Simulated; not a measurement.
What LDA and CCSD(T) cost for B7

B7 has 7 atoms, and is taken here with a charge of +1 and with spin multiplicity 1. A run at the CCSD(T)/def2-TZVPP level (217 basis functions) took 34 s, on 4 threads of an Arm Neoverse V2, building on an earlier run. Every run below took under a minute.

Neighbour distances: B–B 1.57 to 1.84 Å. Single points, computed with an electronic-structure code. Settings: no search from other starts; started from an earlier run. Each one ran with 4 threads of an Arm Neoverse V2.

Method     Basis                       Energy (hartree)  Correlation energy (hartree)  HOMO–LUMO gap (eV)  Wall time  Notes
LDA        def2-TZVP (217 functions)   −171.45522        –                             0.99                0.90 s
BLYP-D4    def2-TZVP (217 functions)   −173.30496        –                             1.07                1.7 s
r²SCAN-D4  def2-TZVP (217 functions)   −173.26008        –                             1.37                2.8 s
HF         def2-TZVP (217 functions)   −172.16748        –                             8.20                0.90 s
PBE0-D4    def2-TZVP (217 functions)   −173.12984        –                             2.86                2.4 s
MP2        def2-TZVP (217 functions)   −172.81283        −0.64535                      –                   1.9 s      7 frozen orbitals
CCSD(T)    def2-TZVPP (217 functions)  −172.87588        −0.70840                      –                   34 s       7 frozen orbitals

No ratio to LDA/def2-TZVP is drawn for the higher levels, because of different settings or a start from an earlier run.

The CCSD(T)/def2-TZVPP run was launched with:
    dft run in.yaml --threads 4 --pin off --events-out ev --progress --plain --max-ram 4787MiB

Each time is the wall time of a single run on a shared host, where other jobs can slow it. The times of the program are those of a development build of December 2026. The results hold for the settings shown, and need not be converged.
